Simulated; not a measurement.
# How long does r²SCAN take for GeSi3H2?

GeSi3H2 (SMILES [H+].[Si]1=[Si-][SiH]=[Ge]=1) has 6 atoms, and is taken here as neutral and with spin multiplicity 1. A run at the r²SCAN-D4/def2-SVP level (96 basis functions) took 1.8 s, on 1 thread of an Intel Xeon 6975P-C (Granite Rapids).

Neighbour distances: Ge–Si 2.45 to 2.50 Å, Si–Si 2.26 to 2.32 Å, Si–H 1.49 Å. No bond of normal length joins GeSi3H and H, which come within 2.06 Å. Single points, computed with an electronic-structure code. Hardware for each run: 1 thread of an Intel Xeon 6975P-C (Granite Rapids).
- r²SCAN-D4 (def2-SVP, 96 functions; no search from other starts): 1.8 s; energy −2945.93427 hartree, HOMO–LUMO gap 1.23 eV
- HF (STO-3G, 47 functions): 0.46 s; energy −2909.43161 hartree

No cost ratio is given, since the runs differ in settings.

The r²SCAN-D4/def2-SVP run was launched with `dft run input.yaml --threads 1 --pin off --max-ram 2610MiB --events-out events.jsonl --progress --plain --runs-dir runs`.

Each time is the wall time of a single run on a shared host, where other jobs can slow it. The program was a development build of December 2026, and later builds may differ in speed. Unless noted, its times include a search for a lower state from other starts. Results belong to these settings; their convergence is not shown here.
